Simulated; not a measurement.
# Mg4TeO3 at 2 levels of theory: results, times and hardware

The system is a crystal of composition Mg4TeO3. A run at the r²SCAN level (8 atoms, 6×6×6 k mesh) needed 15 s, on 2 threads of an Arm Neoverse V1. Every run below took under a minute.

Cell: 8 atoms, space group I-42m, edges of 5.622 Å, angles of 122.6°, 122.6° and 85.6°, 15.05 Å³ per atom. Single points with forces and stress, run with an electronic-structure code. Settings: a 6×6×6 k mesh; no spin polarisation. Each one ran with 2 threads of an Arm Neoverse V1.

| Method | Basis | Gap (eV) | Pressure (GPa) | Largest force (eV/Å) | Wall time | Notes |
| --- | --- | --- | --- | --- | --- | --- |
| PBE | PAW, 420 eV | 1.77 | 2.5 | 0.018 | 10 s | also bands on a path |
| r²SCAN | PAW, 500 eV | 2.41 | 0.0 | 0.002 | 15 s |  |

No ratio is drawn from the two times, since the runs differ in settings.

The r²SCAN run was launched with `dft run input.yaml --threads 2 --pin off --max-ram 3686MiB --backend cpu --events-out ev --progress --plain --runs-dir out`.

Times are wall-clock times, each measured once on a shared host, where other jobs can slow it. The times of the program are those of a development build of December 2026. Gaps are read on the k mesh, which can miss the band edges. The results hold for the settings shown, and need not be converged.
